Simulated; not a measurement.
# The cost of calculations on CFOSi

CFOSi (SMILES [O-]C#[Si]F) has 4 atoms, and is taken here with a charge of −1 and with spin multiplicity 1. A run at the CCSD(T)/def2-TZVPPD level (165 basis functions) needed 78 s, on 2 threads of an AMD EPYC (Zen 3).

Neighbour distances: Si–F 1.75 Å, Si–C 1.81 Å, C–O 1.19 Å. Single points, run with an electronic-structure code. Hardware for each run: 2 threads of an AMD EPYC (Zen 3).

| Method | Basis | Energy (hartree) | Correlation energy (hartree) | HOMO–LUMO gap (eV) | Wall time | Notes |
| --- | --- | --- | --- | --- | --- | --- |
| PBE0 | def2-TZVPD (160 functions) | −502.45694 | – | 2.71 | 7.8 s | also forces |
| CCSD(T) | def2-TZVPPD (165 functions) | −501.99926 | −0.79470 | – | 78 s | 8 frozen orbitals |

No cost ratio is given, since the runs differ in settings. The highest filled level lies above zero in at least one run, where the extra charge is then held only by the finite basis.

Another geometry was used too. Neighbour distances: Si–F 1.75 Å, Si–C 1.74 Å, C–O 1.24 Å. Single point, computed with an electronic-structure code. Settings: def2-SVPD (90 functions); no search from other starts. r²SCAN-D4 took 3.9 s on 2 threads of an AMD EPYC (Zen 3). Result: energy −502.31705 hartree.

The CCSD(T)/def2-TZVPPD run was launched with `dft run input.yaml --threads 2 --pin off --max-ram 4350MiB --events-out events.jsonl --progress --plain --runs-dir runs`.

Each time is the wall time of a single run on a shared host, where other jobs can slow it. The times of the program are those of a development build of December 2026. Unless noted, its times include a search for a lower state from other starts. The results hold for the settings shown, and need not be converged.
